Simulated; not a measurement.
# The cost of calculations on B8P8

B8P8 has 16 atoms, and is taken here as neutral and with spin multiplicity 1. A run at the MP2/def2-SVP level (256 basis functions) needed 16 s, on 4 threads of an Arm Neoverse V1, building on an earlier run. Every run below took under a minute.

Neighbour distances: B–P 1.89 to 1.97 Å, B–B 2.01 Å. Single points, run with an electronic-structure code. Settings: def2-SVP (256 functions); no search from other starts; started from an earlier run. Each run used 4 threads of an Arm Neoverse V1.

| Method | Energy (hartree) | Correlation energy (hartree) | HOMO–LUMO gap (eV) | Wall time | Notes |
| --- | --- | --- | --- | --- | --- |
| PBE-D4 | −2927.29066 | – | 1.67 | 12 s | also forces |
| r²SCAN-D4 | −2928.47211 | – | 1.96 | 22 s |  |
| PBE0-D4 | −2927.53856 | – | 3.28 | 20 s | also forces |
| MP2 | −2923.99658 | −1.63794 | – | 16 s | 48 frozen orbitals |

No ratio to PBE-D4 is drawn for r²SCAN-D4, PBE0-D4 or MP2, because of different settings or a start from an earlier run.

The MP2 run was launched with `dft run in.yaml --threads 4 --pin off --events-out ev --progress --plain --max-ram 6963MiB`.

Each time is the wall time of a single run on a shared host, where other jobs can slow it. The program was a development build of December 2026, and later builds may differ in speed. The results hold for the settings shown, and need not be converged.
